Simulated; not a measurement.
# How long does r²SCAN take for Hg2SeS?

The system is a sheet of composition Hg2SeS. A run at the r²SCAN level (4 atoms, 6×6×1 k mesh) finished in 3.4 min, on 1 thread of an Intel Xeon at 2.6 GHz (Ice Lake). Every run below took under five minutes.

Cell: 4 atoms, edges of 4.549, 4.549 and 29.076 Å, angles of 90°. Single points with forces, stress, bands on a path, DOS, Bader charges, populations and fields on a grid, computed with an electronic-structure code. Settings: a 6×6×1 k mesh; no spin polarisation. Each run used 1 thread of an Intel Xeon at 2.6 GHz (Ice Lake).

| Method | Basis | Gap (eV) | Largest force (eV/Å) | Wall time |
| --- | --- | --- | --- | --- |
| PBE | PAW, 420 eV | 0.65 | 0.008 | 1.8 min |
| r²SCAN | PAW, 500 eV | 0.88 | 0.258 | 3.4 min |

No cost ratio is given, since the runs differ in settings.

The r²SCAN run was launched with `dft run input.yaml --threads 1 --pin off --max-ram 2048MiB --backend cpu --events-out ev --progress --plain --runs-dir out`.

Times are wall-clock times, each measured once on a host shared with other jobs, which makes it rough. The program was a development build of December 2026, and later builds may differ in speed. Gaps are read on the k mesh, which can miss the band edges. The results hold for the settings shown, and need not be converged.
